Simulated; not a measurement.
# C4H8GeN2: results and run times by method

C4H8GeN2 (SMILES Cc1nc[nH][c]1[GeH3]) has 15 atoms, and is taken here as neutral and with spin multiplicity 1. A run at the CCSD(T)/def2-SVP level (156 basis functions) finished in 1.9 min, on 2 threads of an Arm Neoverse V2.

Neighbour distances include: Ge–C 1.94 Å, C–N 1.31 to 1.39 Å, C–C 1.39 to 1.50 Å, Ge–H 1.54 to 1.55 Å. Single points, computed with an electronic-structure code. Hardware for each run: 2 threads of an Arm Neoverse V2.
- MP2 (def2-TZVPP, 346 functions; 15 frozen orbitals): 25 s; energy −2341.79841 hartree, correlation energy −1.31728 hartree
- CCSD(T) (def2-SVP, 156 functions; 15 frozen orbitals): 1.9 min; energy −2341.10671 hartree, correlation energy −1.18306 hartree

No ratio is drawn from the two times, since the runs differ in settings.

Another geometry was used too. Neighbour distances include: Ge–C 1.92 Å, C–N 1.30 to 1.38 Å, C–C 1.38 to 1.49 Å, Ge–H 1.49 to 1.50 Å. Single point, run with an electronic-structure code. Settings: def2-SVP (156 functions); no search from other starts. r²SCAN-D4 took 4.2 s on 2 threads of an Arm Neoverse V2. Result: energy −2343.12642 hartree, HOMO–LUMO gap 5.17 eV.

The CCSD(T)/def2-SVP run was launched with `dft run input.yaml --threads 2 --pin off --max-ram 5220MiB --events-out events.jsonl --progress --plain --runs-dir runs`.

Times are wall-clock times, each measured once on a host shared with other jobs, which makes it rough. The program was a development build of December 2026, and later builds may differ in speed. Unless noted, its times include a search for a lower state from other starts. The results hold for the settings shown, and need not be converged.
